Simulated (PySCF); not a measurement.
# The cost of calculations on C4H13PSi2

C4H13PSi2 (SMILES [SiH3]P[SiH2]C1CCC1) has 20 atoms, and is taken here as neutral and with spin multiplicity 1. An NMR calculation at the PBE0/pcSseg-1 level (205 basis functions) took 1.7 min in PySCF, on 1 thread of an Intel Xeon at 2.5 GHz.

Neighbour distances include: Si–P 2.26 to 2.27 Å, Si–C 1.88 Å, C–C 1.54 to 1.55 Å, P–H 1.43 Å. NMR calculations, computed with PySCF 2.14.0 (with in-house routines). Settings: pcSseg-1 (205 functions); density fitting. Hardware for each run: 1 thread of an Intel Xeon at 2.5 GHz.
- KT3: 2.3 min; mean C shielding 152.7 ppm, mean H shielding 28.53 ppm, HOMO–LUMO gap 5.58 eV
- PBE0 (continuum solvent, tetrahydrofuran): 1.7 min; mean C shielding 158.6 ppm, mean H shielding 28.46 ppm, HOMO–LUMO gap 7.52 eV

No ratio is drawn from the two times, since the runs differ in settings.

Each time is the wall time of a single run on a shared host, where other jobs can slow it. The results hold for the settings shown, and need not be converged.
